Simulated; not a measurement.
How long does PBE0 take for SiH6SO2?

SiH6SO2 has 10 atoms, and is taken here as neutral and with spin multiplicity 1. A geometry optimisation at the PBE0-D4/def2-SVP level (94 basis functions) finished in 20 s, on 2 threads of an Intel Xeon Platinum 8488C (Sapphire Rapids). Every run below took under five minutes.

Neighbour distances at the start: Si–O 1.67 to 1.73 Å, S–H 1.35 to 1.36 Å, Si–H 1.48 Å, O–H 0.96 Å. No bond of normal length joins SiH4O2 and H2S, which come within 2.27 Å. Geometry optimisation, computed with an electronic-structure code. Settings: def2-SVP (94 functions); unrestricted. PBE0-D4 took 20 s on 2 threads of an Intel Xeon Platinum 8488C (Sapphire Rapids). Result: energy −841.05881 hartree, dipole 2.41 D.

Neighbour distances at the start: Si–O 1.68 Å, S–H 1.36 to 1.38 Å, Si–H 1.48 to 1.49 Å, O–H 0.98 Å. No bond of normal length joins SiH4O2 and H2S, which come within 1.87 Å. Geometry optimisation, run with an electronic-structure code. Settings: 6-31G* (80 functions). PBE-D4 took 2.3 min on 1 thread of an Arm Neoverse V1. Result: energy −841.27063 hartree, dipole 4.32 D.

The PBE0-D4/def2-SVP run was launched with:
    dft run input.yaml --threads 2 --pin off --max-ram 3072MiB --backend cpu --events-out ev --progress --plain --runs-dir out

Times are wall-clock times, each measured once on a shared host, where other jobs can slow it. The program was a development build of December 2026, and later builds may differ in speed. Unless noted, its times include a search for a lower state from other starts. Results belong to these settings; their convergence is not shown here.
